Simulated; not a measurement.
# How long does CCSDT(Q) take for GaHOF?

GaHOF has 4 atoms, and is taken here with a charge of +1 and with spin multiplicity 1. A run at the CCSDT(Q)/cc-pVTZ level (117 basis functions) finished in 19 s, on one NVIDIA H100 GPU and 2 threads of an AMD EPYC 7R13 (Zen 3). Every run below took under a minute.

Neighbour distances: Ga–F 1.76 Å, Ga–O 1.80 Å, O–H 0.96 Å. Single points, run with an electronic-structure code.

| Method | Basis | Energy (hartree) | Correlation energy (hartree) | Wall time | Hardware | Notes |
| --- | --- | --- | --- | --- | --- | --- |
| PBE | cc-pVDZ (60 functions) | −2099.72736 | – | 3.5 s | 1 thread, Arm Neoverse V2 | unrestricted |
| r²SCAN | cc-pVDZ (60 functions) | −2100.09363 | – | 4.6 s | 1 thread, Arm Neoverse V2 | unrestricted |
| HF | cc-pVDZ (60 functions) | −2097.80694 | – | 4.3 s | 1 thread, Arm Neoverse V2 | unrestricted |
| B3LYP | cc-pVDZ (60 functions) | −2100.22924 | – | 2.6 s | 1 thread, Arm Neoverse V2 | unrestricted |
| PBE0 | cc-pVDZ (60 functions) | −2099.75337 | – | 2.7 s | 1 thread, Arm Neoverse V2 | unrestricted |
| ωB97M-V | cc-pVDZ (60 functions) | −2100.03411 | – | 11 s | 1 thread, Arm Neoverse V2 | unrestricted |
| B2PLYP | cc-pVDZ (60 functions) | −2099.64475 | – | 8.0 s | 1 thread, Arm Neoverse V2 | 16 frozen orbitals; unrestricted |
| MP2 | 6-31G* (67 functions) | −2113.33113 | −0.42280 | 0.63 s | 1 thread, Arm Neoverse V2 | 16 frozen orbitals; unrestricted; no search from other starts; scalar-relativistic |
| RPA@PBE | cc-pVDZ (60 functions) | −2098.42315 | −0.67184 | 6.0 s | 1 thread, Arm Neoverse V2 | 16 frozen orbitals; unrestricted |
| CCSD(T) | cc-pVDZ (60 functions) | −2098.26701 | −0.46079 | 1.1 s | 1 thread, Arm Neoverse V2 | 16 frozen orbitals |
| CCSD(T) | cc-pVTZ (117 functions) | −2098.53218 | −0.58676 | 31 s | 1 thread, AMD EPYC 7R13 (Zen 3) | 16 frozen orbitals; also forces |
| CCSDT(Q) | cc-pVDZ (60 functions) | −2098.26987 | −0.46364 | 23 s | 1 thread, Arm Neoverse V2 | 16 frozen orbitals |
| CCSDT(Q) | cc-pVTZ (117 functions) | −2098.53401 | −0.58857 | 19 s | 1 × NVIDIA H100 + 2 threads, AMD EPYC 7R13 (Zen 3) | 16 frozen orbitals |

With matching settings and hardware, CCSDT(Q)/cc-pVDZ took about 20 times as long as CCSD(T)/cc-pVDZ. No ratio to CCSD(T)/cc-pVDZ is drawn for CCSDT(Q)/cc-pVTZ, since the runs differ in hardware and settings. ⟨S²⟩ of the unrestricted determinant reaches 0.23, against 0.00 for a pure spin state. CCSDT(Q)/cc-pVTZ lies 1.83 millihartree below CCSD(T)/cc-pVTZ. A busy host probably lengthened the run of CCSDT(Q)/cc-pVTZ.

The CCSDT(Q)/cc-pVTZ run was launched with `dft run in.yaml --threads 2 --pin off --events-out ev --progress --plain --max-ram 24576MiB --backend cuda --devices 0, --max-vram 18GiB`.

Each time is the wall time of a single run on a shared host, where other jobs can slow it. Other jobs may have used the GPU too. The times of the program are those of a development build of December 2026. Unless noted, its times include a search for a lower state from other starts. Results belong to these settings; their convergence is not shown here.
